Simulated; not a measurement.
# Timings for C5H6BCl: HF and r²SCAN

C5H6BCl (SMILES CC1=C(Cl)C=CB1) has 13 atoms, and is taken here as neutral and with spin multiplicity 1. A run at the r²SCAN-D4/def2-SVP level (132 basis functions) needed 1.9 s, on 2 threads of an Intel Xeon 6975P-C (Granite Rapids).

Neighbour distances include: C–Cl 1.71 Å, C–C 1.33 to 1.49 Å, B–C 1.57 to 1.58 Å, C–H 1.08 to 1.09 Å. Single points, computed with an electronic-structure code. Each one ran with 2 threads of an Intel Xeon 6975P-C (Granite Rapids).
- r²SCAN-D4 (def2-SVP, 132 functions; no search from other starts): 1.9 s; energy −678.66640 hartree, HOMO–LUMO gap 1.76 eV
- HF (STO-3G, 45 functions): 0.22 s; energy −669.40909 hartree

No cost ratio is given, since the runs differ in settings.

The r²SCAN-D4/def2-SVP run was launched with `dft run input.yaml --threads 2 --pin off --max-ram 5220MiB --events-out events.jsonl --progress --plain --runs-dir runs`.

Each time is the wall time of a single run on a host shared with other jobs, which makes it rough. The program was a development build of December 2026, and later builds may differ in speed. Unless noted, its times include a search for a lower state from other starts. The results hold for the settings shown, and need not be converged.
